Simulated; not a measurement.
# CH10FNSi2Zn: results and run times by method

CH10FNSi2Zn has 16 atoms, and is taken here as neutral and with spin multiplicity 1. A run at the CCSD(T)/def2-TZVPP level (381 basis functions) finished in 13 s, on one NVIDIA H100 GPU and 4 threads of an AMD EPYC 7R13 (Zen 3). Every run below took under a minute.

Neighbour distances include: Zn–F 1.75 Å, Zn–N 1.82 Å, Si–N 1.72 to 1.73 Å, Si–H 1.49 Å. No bond of normal length joins ZnSi2NH6F and CH4, which come within 2.59 Å. The geometry need not be a minimum. Single points, run with an electronic-structure code.

| Method | Basis | Energy (hartree) | Correlation energy (hartree) | HOMO–LUMO gap (eV) | Wall time | Hardware | Notes |
| --- | --- | --- | --- | --- | --- | --- | --- |
| BLYP-D4 | def2-TZVPP (381 functions) | −2557.32751 | – | – | 2.8 s | 1 × NVIDIA H100 + 4 threads, AMD EPYC 7R13 (Zen 3) |  |
| PBE-D4 | def2-TZVPP (381 functions) | −2556.48908 | – | – | 2.7 s | 1 × NVIDIA H100 + 4 threads, AMD EPYC 7R13 (Zen 3) |  |
| B97M-V | def2-TZVPP (381 functions) | −2556.73852 | – | – | 4.7 s | 1 × NVIDIA H100 + 4 threads, AMD EPYC 7R13 (Zen 3) |  |
| r²SCAN-D4 | def2-TZVPP (381 functions) | −2557.12291 | – | – | 3.3 s | 1 × NVIDIA H100 + 4 threads, AMD EPYC 7R13 (Zen 3) |  |
| HF | STO-3G (61 functions) | −2523.52219 | – | – | 0.81 s | 4 threads, AMD EPYC 7R13 (Zen 3) |  |
| B3LYP-D4 | def2-TZVPP (381 functions) | −2557.41326 | – | – | 2.6 s | 1 × NVIDIA H100 + 4 threads, AMD EPYC 7R13 (Zen 3) |  |
| PBE0-D4 | def2-TZVPP (381 functions) | −2556.58185 | – | 6.30 | 3.2 s | 1 × NVIDIA H100 + 4 threads, AMD EPYC 7R13 (Zen 3) |  |
| ωB97M-V | def2-TZVPP (381 functions) | −2557.05690 | – | – | 6.5 s | 1 × NVIDIA H100 + 4 threads, AMD EPYC 7R13 (Zen 3) |  |
| PBE-QIDH | def2-TZVPP (381 functions) | −2556.13954 | – | – | 4.3 s | 1 × NVIDIA H100 + 4 threads, AMD EPYC 7R13 (Zen 3) | 22 frozen orbitals |
| MP2 | def2-QZVPP (711 functions) | −2555.04512 | −1.52974 | – | 4.6 s | 1 × NVIDIA H100 + 4 threads, AMD EPYC 7R13 (Zen 3) | 22 frozen orbitals |
| RPA@PBE | def2-TZVPP (381 functions) | −2555.53568 | −2.20544 | – | 4.6 s | 1 × NVIDIA H100 + 4 threads, AMD EPYC 7R13 (Zen 3) | 22 frozen orbitals |
| CCSD(T) | def2-TZVPP (381 functions) | −2554.92669 | −1.48359 | – | 13 s | 1 × NVIDIA H100 + 4 threads, AMD EPYC 7R13 (Zen 3) | 22 frozen orbitals |

No ratio to PBE-D4/def2-TZVPP is drawn for the higher levels, because of different settings or a GPU on a shared host.

The CCSD(T)/def2-TZVPP run was launched with `dft run in.yaml --threads 4 --pin off --events-out ev --progress --plain --max-ram 46080MiB --backend cuda --devices 0, --max-vram 37GiB`.

Each time is the wall time of a single run on a host shared with other jobs, which makes it rough. Other jobs may have used the GPU too. The times of the program are those of a development build of December 2026. Unless noted, its times include a search for a lower state from other starts. The results hold for the settings shown, and need not be converged.
